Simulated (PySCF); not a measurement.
# C4H7FO2S at 2 levels of theory: results, times and hardware

C4H7FO2S (SMILES O=S1(=O)CCC1CF) has 15 atoms, and is taken here as neutral and with spin multiplicity 1. A TDDFT calculation at the PBE0/def2-SVPD level (232 basis functions) needed 53 s in PySCF, on 1 thread of an Arm Neoverse V2. Every run below took under a minute.

Neighbour distances include: S–O 1.43 Å, C–S 1.83 to 1.84 Å, C–F 1.38 Å, C–C 1.51 to 1.54 Å. TDDFT calculations with polarisability, run with PySCF 2.14.0 (with in-house routines). Settings: density fitting. Each run used 1 thread of an Arm Neoverse V2.

| Method | Basis | Lowest singlet excitation (eV) | HOMO–LUMO gap (eV) | Wall time | Notes |
| --- | --- | --- | --- | --- | --- |
| HSE06 | pcSseg-1 (178 functions) | 7.80 | 8.36 | 43 s | 1 singlet and 5 triplets; Tamm–Dancoff |
| PBE0 | def2-SVPD (232 functions) | 7.54 | 8.81 | 53 s | 6 singlets and 2 triplets |

No cost ratio is given, since the runs differ in settings.

Each time is the wall time of a single run on a host shared with other jobs, which makes it rough. The results hold for the settings shown, and need not be converged.
